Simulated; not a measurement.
# What PBE and PBE0 cost for C10H20CrN2O4

C10H20CrN2O4 has 37 atoms, and is taken here as neutral and with spin multiplicity 3, which need not be its ground state. A run at the PBE0-D4/def2-TZVP level (661 basis functions) needed 7.5 s, on one NVIDIA H100 GPU and 2 threads of an AMD EPYC 7R13 (Zen 3).

Neighbour distances include: Cr–O 1.95 Å, Cr–N 2.09 Å, C–O 1.29 Å, C–C 1.41 to 1.50 Å. Single points, run with an electronic-structure code. Settings: def2-TZVP (661 functions); unrestricted; no search from other starts; density fitting. Hardware for each run: one NVIDIA H100 GPU and 2 threads of an AMD EPYC 7R13 (Zen 3).
- PBE-D4 (started from an earlier run): 5.5 s; energy −1847.34695 hartree
- r²SCAN-D4 (started from an earlier run): 7.0 s; energy −1848.06153 hartree
- PBE0-D4: 7.5 s; energy −1847.37587 hartree

No ratio to PBE-D4 is drawn for r²SCAN-D4 or PBE0-D4, because of different settings or a start from an earlier run. ⟨S²⟩ of the unrestricted determinant reaches 2.54, against 2.00 for a pure spin state.

The PBE0-D4 run was launched with `dft run in.yaml --threads 2 --pin off --events-out ev --progress --plain --max-ram 22528MiB --backend cuda --devices 0, --max-vram 18GiB`.

Each time is the wall time of a single run on a shared host, where other jobs can slow it. Other jobs may have used the GPU too. The times of the program are those of a development build of December 2026. The results hold for the settings shown, and need not be converged.
